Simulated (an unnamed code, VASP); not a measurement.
# What HSE06 cost for Ti12O24

The system is a slab of composition Ti12O24. A run at the HSE06 level (36 atoms, 4×2×1 k mesh) took 21 s in the unnamed code, on one NVIDIA GB200 GPU and 8 threads of an Arm Neoverse V2.

Cell: 36 atoms, edges of 2.939, 6.493 and 31.773 Å, angles of 90°. Single points with forces, populations and analysis of states, run with the unnamed code. Settings: a 4×2×1 k mesh; no spin polarisation. Hardware for each run: one NVIDIA GB200 GPU and 8 threads of an Arm Neoverse V2.
- r²SCAN (plane waves to 500 eV with PAW): 2.9 s; gap 2.38 eV, largest force 0.100 eV/Å
- HSE06 (plane waves to 420 eV with PAW): 21 s; gap 3.56 eV, largest force 0.311 eV/Å

No cost ratio is given, since the runs differ in settings.

Another structure of this composition: 36 atoms, edges of 2.966, 4.641 and 41.338 Å, angles of 90°. Single point with forces and stress, run with VASP 6.6.1. Settings: plane waves to 520 eV with PAW (O, Ti_sv); a 10×6×1 k mesh; no spin polarisation. PBE result: gap 1.99 eV, largest force 0.105 eV/Å.

The HSE06 run was launched with `dft run in.yaml --threads 8 --pin off --max-ram 118750MiB --runs-dir r --events-out ev --progress --plain --backend cuda --devices 0, --max-vram 170GiB`.

Each time is the wall time of a single run on a shared host, where other jobs can slow it. Other jobs may have used the GPU too. The times of the unnamed code are those of a development build of December 2026. Gaps lie between the cell's highest filled and lowest empty level on the k mesh. Results belong to these settings; their convergence is not shown here.
